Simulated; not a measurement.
What r²SCAN and CCSD(T) cost for C4H2BrNO2

C4H2BrNO2 (SMILES O=Cc1ncoc1Br) has 10 atoms, and is taken here as neutral and with spin multiplicity 1. A run at the CCSD(T)/def2-SVP level (140 basis functions) took 43 s, on 4 threads of an Arm Neoverse V1. Every run below took under a minute.

Neighbour distances include: C–Br 1.85 Å, C–O 1.21 to 1.36 Å, C–N 1.29 to 1.39 Å, C–C 1.38 to 1.47 Å. Single points, computed with an electronic-structure code. Each run used 4 threads of an Arm Neoverse V1.

Method   Basis                       Energy (hartree)  Correlation energy (hartree)  HOMO–LUMO gap (eV)  Dipole (D)  Wall time  Notes
PBE0     def2-SVPD (203 functions)   −2931.70042       –                             5.52                2.98        7.8 s      also forces
MP2      def2-TZVPP (293 functions)  −2930.86674       −1.54662                      –                   –           11 s       16 frozen orbitals
CCSD(T)  def2-SVP (140 functions)    −2929.91370       −1.32708                      –                   –           43 s       16 frozen orbitals

No ratio to PBE0/def2-SVPD is drawn for MP2/def2-TZVPP or CCSD(T)/def2-SVP, since the runs differ in settings.

Another geometry was used too. Neighbour distances include: C–Br 1.84 Å, C–O 1.20 to 1.35 Å, C–N 1.29 to 1.37 Å, C–C 1.38 to 1.46 Å. Single point, computed with an electronic-structure code. Settings: def2-SVP (140 functions); no search from other starts. r²SCAN-D4 took 2.3 s on 4 threads of an Arm Neoverse V1. Result: energy −2932.17301 hartree.

The CCSD(T)/def2-SVP run was launched with:
    dft run input.yaml --threads 4 --pin off --max-ram 7830MiB --events-out events.jsonl --progress --plain --runs-dir runs

Each time is the wall time of a single run on a shared host, where other jobs can slow it. The times of the program are those of a development build of December 2026. Unless noted, its times include a search for a lower state from other starts. The results hold for the settings shown, and need not be converged.
